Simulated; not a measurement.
# What LDA and CCSD(T) cost for C3H9NO

C3H9NO (SMILES CCNCO) has 14 atoms, and is taken here as neutral and with spin multiplicity 1. A run at the CCSD(T)/def2-TZVPP level (281 basis functions) took 4.4 min, on 4 threads of an Arm Neoverse V2. Every run below took under five minutes.

Neighbour distances include: C–O 1.40 Å, C–N 1.44 to 1.45 Å, C–C 1.52 Å, O–H 0.96 Å. Single points, run with an electronic-structure code. Hardware for each run: 4 threads of an Arm Neoverse V2.

| Method | Basis | Energy (hartree) | Correlation energy (hartree) | HOMO–LUMO gap (eV) | Dipole (D) | Wall time | Notes |
| --- | --- | --- | --- | --- | --- | --- | --- |
| LDA | def2-TZVPP (281 functions) | −247.68260 | – | 5.59 | – | 1.3 s |  |
| revPBE-D4 | def2-TZVPP (281 functions) | −249.75094 | – | 5.66 | – | 2.1 s |  |
| B97M-V | def2-TZVPP (281 functions) | −249.76858 | – | 6.26 | – | 9.5 s |  |
| r²SCAN-D4 | def2-TZVPP (281 functions) | −249.65839 | – | 6.67 | 1.86 | 4.7 s | also forces |
| HSE06-D4 | def2-TZVPP (281 functions) | −249.50395 | – | 7.08 | – | 3.1 s |  |
| PBE0-D4 | def2-TZVPP (281 functions) | −249.51830 | – | 7.86 | – | 2.8 s |  |
| r²SCANh-D4 | def2-TZVPP (281 functions) | −249.64721 | – | 7.43 | – | 4.9 s |  |
| PBE-QIDH | def2-TZVPP (281 functions) | −249.47851 | – | – | – | 6.0 s | 5 frozen orbitals |
| MP2 | def2-QZVPP (555 functions) | −249.30430 | −1.04958 | – | – | 36 s | 5 frozen orbitals |
| RPA@PBE | def2-TZVPP (281 functions) | −249.78671 | −1.59548 | – | – | 5.5 s | 5 frozen orbitals |
| CCSD(T) | def2-TZVPP (281 functions) | −249.30586 | −1.06321 | – | – | 4.4 min | 5 frozen orbitals |

On like hardware and at like settings, PBE-QIDH/def2-TZVPP took about 4.6 times as long as LDA/def2-TZVPP, RPA@PBE/def2-TZVPP about 4.2 times and CCSD(T)/def2-TZVPP about 200 times. No ratio to LDA/def2-TZVPP is drawn for r²SCAN-D4/def2-TZVPP or MP2/def2-QZVPP, since the runs differ in settings.

The CCSD(T)/def2-TZVPP run was launched with `dft run in.yaml --threads 4 --pin off --events-out ev --progress --plain --max-ram 10444MiB`.

Times are wall-clock times, each measured once on a shared host, where other jobs can slow it. The times of the program are those of a development build of December 2026. Unless noted, its times include a search for a lower state from other starts. Results belong to these settings; their convergence is not shown here.
